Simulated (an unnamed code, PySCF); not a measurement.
# C4H5ClO2 at 4 levels of theory: results, times and hardware

C4H5ClO2 (SMILES COC(=O)C=CCl) has 12 atoms, and is taken here as neutral and with spin multiplicity 1. A run at the CCSD(T)/def2-SVP level (127 basis functions) needed 29 s in the unnamed code, on 2 threads of an Intel Xeon at 2.7 GHz.

Neighbour distances: C–Cl 1.71 Å, C–O 1.21 to 1.43 Å, C–C 1.34 to 1.48 Å, C–H 1.09 to 1.10 Å. Single points, computed with the unnamed code. Each one ran with 2 threads of an Intel Xeon at 2.7 GHz.
- MP2 (def2-TZVPP, 298 functions; 11 frozen orbitals): 12 s; energy −765.01799 hartree, correlation energy −1.29512 hartree
- CCSD(T) (def2-SVP, 127 functions; 11 frozen orbitals): 29 s; energy −764.31949 hartree, correlation energy −1.11053 hartree

No ratio is drawn from the two times, since the runs differ in settings.

Another geometry was used too. Neighbour distances: C–Cl 1.70 Å, C–O 1.20 to 1.42 Å, C–C 1.33 to 1.47 Å, C–H 1.08 to 1.09 Å. TDDFT calculation with polarisability, run with PySCF 2.14.0 (with in-house routines). Settings: def2-SVPD (193 functions); density fitting; PBE0 (6 singlets and 2 triplets). Result: lowest singlet excitation 4.54 eV, HOMO–LUMO gap 6.24 eV.

Neighbour distances: C–Cl 1.70 Å, C–O 1.20 to 1.42 Å, C–C 1.33 to 1.47 Å, C–H 1.08 to 1.09 Å. Single point, computed with the unnamed code. Settings: def2-SVP (127 functions); no search from other starts. r²SCAN-D4 took 1.9 s on 2 threads of an Intel Xeon at 2.7 GHz. Result: energy −765.49731 hartree.

The CCSD(T)/def2-SVP run was launched with `dft run input.yaml --threads 2 --pin off --max-ram 4350MiB --events-out events.jsonl --progress --plain --runs-dir runs`.

Times are wall-clock times, each measured once on a shared host, where other jobs can slow it. The unnamed code was a development build of December 2026, and later builds may differ in speed. Unless noted, its times include a search for a lower state from other starts. The results hold for the settings shown, and need not be converged.
